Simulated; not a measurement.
The cost of calculations on C3H2FNa

C3H2FNa has 7 atoms, and is taken here as neutral and with spin multiplicity 1. A run at the r²SCAN-D4/def2-SVP level (81 basis functions) needed 2.5 s, on 1 thread of an Arm Neoverse V1. Every run below took under ten seconds.

Neighbour distances include: Na–F 1.97 Å, Na–C 2.24 to 3.01 Å, C–F 1.43 Å, C–C 1.26 to 1.34 Å. Single points, computed with an electronic-structure code. Each run used 1 thread of an Arm Neoverse V1.

Method     Basis                    Energy (hartree)  Wall time  Notes
r²SCAN-D4  def2-SVP (81 functions)  −377.17527        2.5 s      no search from other starts
HF         STO-3G (31 functions)    −371.12153        0.18 s

No cost ratio is given, since the runs differ in settings.

The r²SCAN-D4/def2-SVP run was launched with:
    dft run input.yaml --threads 1 --pin off --max-ram 2610MiB --events-out events.jsonl --progress --plain --runs-dir runs

Each time is the wall time of a single run on a host shared with other jobs, which makes it rough. The times of the program are those of a development build of December 2026. Unless noted, its times include a search for a lower state from other starts. Results belong to these settings; their convergence is not shown here.
